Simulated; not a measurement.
# Ti30SiO64: results and run times by method

The system is a supercell of composition Ti30SiO64 with a charge of −4 per cell. A run at the HSE06 level (95 atoms, 1×1×1 k mesh) needed 3.2 min, on 8 threads of an Arm Neoverse V2.

Cell: 95 atoms, edges of 11.017, 11.017 and 13.134 Å, angles of 53.4°, 53.4° and 73.2°, 10.76 Å³ per atom. Single points with forces, run with an electronic-structure code. Settings: no spin polarisation. Hardware for each run: 8 threads of an Arm Neoverse V2.

| Method | Basis | k mesh | Gap (eV) | Largest force (eV/Å) | Wall time |
| --- | --- | --- | --- | --- | --- |
| PBE | PAW (an earlier set), 420 eV | 1×1×1 shifted | 2.07 | 0.110 | 17 s |
| r²SCAN | PAW (an earlier set), 500 eV | 1×1×1 | 2.26 | 0.393 | 16 s |
| HSE06 | PAW (an earlier set), 420 eV | 1×1×1 | 3.43 | 0.792 | 3.2 min |

No ratio to PBE is drawn for r²SCAN or HSE06, since the runs differ in settings.

The HSE06 run was launched with `dft run input.yaml --threads 8 --pin off --max-ram 19783MiB --backend cpu --events-out ev --progress --plain --runs-dir out`.

Each time is the wall time of a single run on a host shared with other jobs, which makes it rough. The program was a development build of December 2026, and later builds may differ in speed. Gaps lie between the cell's highest filled and lowest empty level on the k mesh. The 1×1×1 mesh is coarse, and a denser one would cost more. The results hold for the settings shown, and need not be converged.
